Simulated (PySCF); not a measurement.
How long does PBE0 take for C4H10Ge2?

C4H10Ge2 (SMILES CC#[C][GeH2][CH2][GeH3]) has 16 atoms, and is taken here as neutral and with spin multiplicity 1. An NMR calculation at the PBE0/pcSseg-1 level (200 basis functions) finished in 34 s in PySCF, on 1 thread of an Arm Neoverse V1. Every run below took under a minute.

Neighbour distances: Ge–C 1.90 to 1.96 Å, C–C 1.22 to 1.45 Å, Ge–H 1.54 Å, C–H 1.10 Å. NMR calculations, computed with PySCF 2.14.0 (with in-house routines). Settings: pcSseg-1 (200 functions); density fitting. Each one ran with 1 thread of an Arm Neoverse V1.

Method     Mean C shielding (ppm)  Mean H shielding (ppm)  HOMO–LUMO gap (eV)  Wall time  Notes
CAM-B3LYP  134.7                   28.73                   10.18               45 s
PBE0       136.7                   28.51                   7.91                34 s       continuum solvent, methanol

No ratio is drawn from the two times, since the runs differ in settings.

Each time is the wall time of a single run on a host shared with other jobs, which makes it rough. The results hold for the settings shown, and need not be converged.
